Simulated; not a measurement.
# Timings for C3H2BrF: r²SCAN, CCSD(T) and more

C3H2BrF (SMILES C#CC(F)Br) has 7 atoms, and is taken here as neutral and with spin multiplicity 1. A run at the CCSD(T)/def2-SVP level (98 basis functions) finished in 11 s, on 2 threads of an Intel Xeon at 2.7 GHz.

Neighbour distances: C–Br 1.99 Å, C–F 1.36 Å, C–C 1.22 to 1.45 Å, C–H 1.08 to 1.11 Å. Single points, computed with an electronic-structure code. Each run used 2 threads of an Intel Xeon at 2.7 GHz.
- MP2 (def2-TZVPP, 200 functions; 13 frozen orbitals): 6.6 s; energy −2787.61015 hartree, correlation energy −0.99123 hartree
- CCSD(T) (def2-SVP, 98 functions; 13 frozen orbitals): 11 s; energy −2786.89381 hartree, correlation energy −0.84817 hartree

No cost ratio is given, since the runs differ in settings.

Another geometry was used too. Neighbour distances: C–Br 1.99 Å, C–F 1.35 Å, C–C 1.20 to 1.44 Å, C–H 1.05 to 1.10 Å. Single point, computed with an electronic-structure code. Settings: def2-SVP (98 functions); no search from other starts. r²SCAN-D4 took 1.4 s on 2 threads of an Intel Xeon at 2.7 GHz. Result: energy −2788.83151 hartree.

The CCSD(T)/def2-SVP run was launched with `dft run input.yaml --threads 2 --pin off --max-ram 4350MiB --events-out events.jsonl --progress --plain --runs-dir runs`.

Each time is the wall time of a single run on a shared host, where other jobs can slow it. The program was a development build of December 2026, and later builds may differ in speed. Unless noted, its times include a search for a lower state from other starts. Results belong to these settings; their convergence is not shown here.
